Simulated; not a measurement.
NaLaTl2 at 2 levels of theory: results, times and hardware

The system is a crystal of composition NaLaTl2. A relaxation of cell and atoms at the r²SCAN level (4 atoms, 10×10×10 k mesh) took 62 s, on 1 thread of an Arm Neoverse V2. Every run below took under five minutes.

Starting cell: 4 atoms, space group Fm-3m, edges of 5.458 Å, angles of 60°, 28.75 Å³ per atom. Relaxations of cell and atoms, run with an electronic-structure code. Settings: a 10×10×10 k mesh; no spin polarisation. Each one ran with 1 thread of an Arm Neoverse V2.

Method  Basis        Relaxed volume (Å³/atom)  Gap (eV)  Wall time
PBE     PAW, 420 eV  29.59                     none      23 s
r²SCAN  PAW, 500 eV  28.86                     none      62 s

No ratio is drawn from the two times, since the runs differ in settings.

The r²SCAN run was launched with:
    dft run input.yaml --threads 1 --pin off --max-ram 2560MiB --backend cpu --events-out ev --progress --plain --runs-dir out

Times are wall-clock times, each measured once on a shared host, where other jobs can slow it. The program was a development build of December 2026, and later builds may differ in speed. Results belong to these settings; their convergence is not shown here.
